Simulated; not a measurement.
# How long does PBE0 take for Cd7H20S7?

Cd7H20S7 has 34 atoms, and is taken here as neutral and with spin multiplicity 3, which need not be its ground state. A run at the PBE0-D4/def2-TZVP level (659 basis functions) needed 15 s, on one NVIDIA H100 GPU and 2 threads of an AMD EPYC 7R13 (Zen 3). Every run below took under a minute.

Neighbour distances: Cd–Cd 3.15 to 3.45 Å, Cd–S 2.58 to 3.03 Å, Cd–H 1.68 to 1.94 Å, S–H 1.35 to 1.36 Å. No bond of normal length joins Cd7H18S6 and H2S, which come within 2.20 Å. Single points, computed with an electronic-structure code. Settings: def2-TZVP (659 functions); unrestricted; no search from other starts; density fitting; core potential. Each one ran with one NVIDIA H100 GPU and 2 threads of an AMD EPYC 7R13 (Zen 3).

| Method | Energy (hartree) | Wall time | Notes |
| --- | --- | --- | --- |
| PBE-D4 | −3972.58898 | 20 s | started from an earlier run |
| PBE0-D4 | −3972.73686 | 15 s |  |

No ratio is drawn from the two times, since the runs differ in settings.

The PBE0-D4 run was launched with `dft run in.yaml --threads 2 --pin off --events-out ev --progress --plain --max-ram 32768MiB --backend cuda --devices 0, --max-vram 18GiB`.

Times are wall-clock times, each measured once on a shared host, where other jobs can slow it. Other jobs may have used the GPU too. The program was a development build of December 2026, and later builds may differ in speed. Results belong to these settings; their convergence is not shown here.
